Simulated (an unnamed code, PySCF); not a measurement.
# Timings for C5H6ClNO2: r²SCAN, CCSD(T) and more

C5H6ClNO2 (SMILES C=COC(=CCl)C(N)=O) has 15 atoms, and is taken here as neutral and with spin multiplicity 1. A run at the CCSD(T)/def2-SVP level (160 basis functions) finished in 73 s in the unnamed code, on 4 threads of an Arm Neoverse V1.

Neighbour distances include: C–Cl 1.72 Å, C–O 1.22 to 1.38 Å, C–N 1.36 Å, C–C 1.33 to 1.51 Å. Single points, run with the unnamed code. Each run used 4 threads of an Arm Neoverse V1.

| Method | Basis | Energy (hartree) | Correlation energy (hartree) | Wall time | Notes |
| --- | --- | --- | --- | --- | --- |
| MP2 | def2-TZVPP (374 functions) | −858.28350 | −1.64813 | 15 s | 13 frozen orbitals |
| CCSD(T) | def2-SVP (160 functions) | −857.43465 | −1.41895 | 73 s | 13 frozen orbitals |

No cost ratio is given, since the runs differ in settings.

Another geometry was used too. Neighbour distances include: C–Cl 1.71 Å, C–O 1.21 to 1.37 Å, C–N 1.35 Å, C–C 1.32 to 1.50 Å. NMR calculation, run with PySCF 2.14.0 (with in-house routines). Settings: pcSseg-1 (190 functions); density fitting; CAM-B3LYP. Result: mean C shielding 43.2 ppm, mean H shielding 26.19 ppm, HOMO–LUMO gap 8.25 eV.

Neighbour distances include: C–Cl 1.71 Å, C–O 1.21 to 1.37 Å, C–N 1.35 Å, C–C 1.32 to 1.50 Å. Single point, computed with the unnamed code. Settings: def2-SVP (160 functions); no search from other starts. r²SCAN-D4 took 2.5 s on 4 threads of an Arm Neoverse V1. Result: energy −858.81934 hartree.

The CCSD(T)/def2-SVP run was launched with `dft run input.yaml --threads 4 --pin off --max-ram 7830MiB --events-out events.jsonl --progress --plain --runs-dir runs`.

Each time is the wall time of a single run on a host shared with other jobs, which makes it rough. The unnamed code was a development build of December 2026, and later builds may differ in speed. Unless noted, its times include a search for a lower state from other starts. The results hold for the settings shown, and need not be converged.
